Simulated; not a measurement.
# What HF and r²SCAN cost for C4H6Zn

C4H6Zn has 11 atoms, and is taken here as neutral and with spin multiplicity 1. A run at the r²SCAN-D4/def2-SVP level (117 basis functions) needed 7.8 s, on 2 threads of an AMD EPYC (Zen 3). Every run below took under ten seconds.

Neighbour distances: Zn–C 2.03 to 2.46 Å, C–C 1.20 to 1.53 Å, Zn–H 1.53 Å, C–H 1.05 to 1.09 Å. Single points, run with an electronic-structure code. Hardware for each run: 2 threads of an AMD EPYC (Zen 3).

| Method | Basis | Energy (hartree) | Wall time | Notes |
| --- | --- | --- | --- | --- |
| r²SCAN-D4 | def2-SVP (117 functions) | −1934.84497 | 7.8 s | no search from other starts |
| HF | STO-3G (44 functions) | −1910.21387 | 6.9 s |  |

No cost ratio is given, since the runs differ in settings.

The r²SCAN-D4/def2-SVP run was launched with `dft run input.yaml --threads 2 --pin off --max-ram 4350MiB --events-out events.jsonl --progress --plain --runs-dir runs`.

Times are wall-clock times, each measured once on a shared host, where other jobs can slow it. The times of the program are those of a development build of December 2026. Unless noted, its times include a search for a lower state from other starts. Results belong to these settings; their convergence is not shown here.
